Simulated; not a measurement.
# The cost of calculations on BaPdF4

The system is a crystal of composition BaPdF4. A relaxation of cell and atoms at the r²SCAN+rVV10 level (6 atoms, 4×6×6 k mesh) took 1.8 min, on 2 threads of an AMD EPYC 7R43 (Zen 3). Every run below took under five minutes.

Starting cell: 6 atoms, space group P2/m, edges of 5.500, 4.056 and 4.459 Å, angles of 90°, 97.9° and 90°, 16.42 Å³ per atom. Relaxation of cell and atoms, run with an electronic-structure code. Settings: plane waves to 500 eV with PAW; a 4×6×6 k mesh; no spin polarisation. r²SCAN+rVV10 took 1.8 min on 2 threads of an AMD EPYC 7R43 (Zen 3). Result: relaxed volume 16.42 Å³/atom, gap 0.13 eV.

Starting cell: 6 atoms, edges of 5.673, 3.354 and 5.673 Å, angles of 90°, 103.9° and 90°, 17.46 Å³ per atom. Relaxation of cell and atoms, run with an electronic-structure code. Settings: plane waves to 420 eV with PAW; a 4×6×4 k mesh; no spin polarisation. PBEsol took 3.3 min on 2 threads of an AMD EPYC 7R43 (Zen 3). Result: relaxed volume 16.42 Å³/atom, no gap.

The r²SCAN+rVV10 run was launched with `dft run input.yaml --threads 2 --pin off --max-ram 2211MiB --backend cpu --events-out ev --progress --plain --runs-dir out`.

Each time is the wall time of a single run on a host shared with other jobs, which makes it rough. The times of the program are those of a development build of December 2026. Gaps are read on the k mesh, which can miss the band edges. The results hold for the settings shown, and need not be converged.
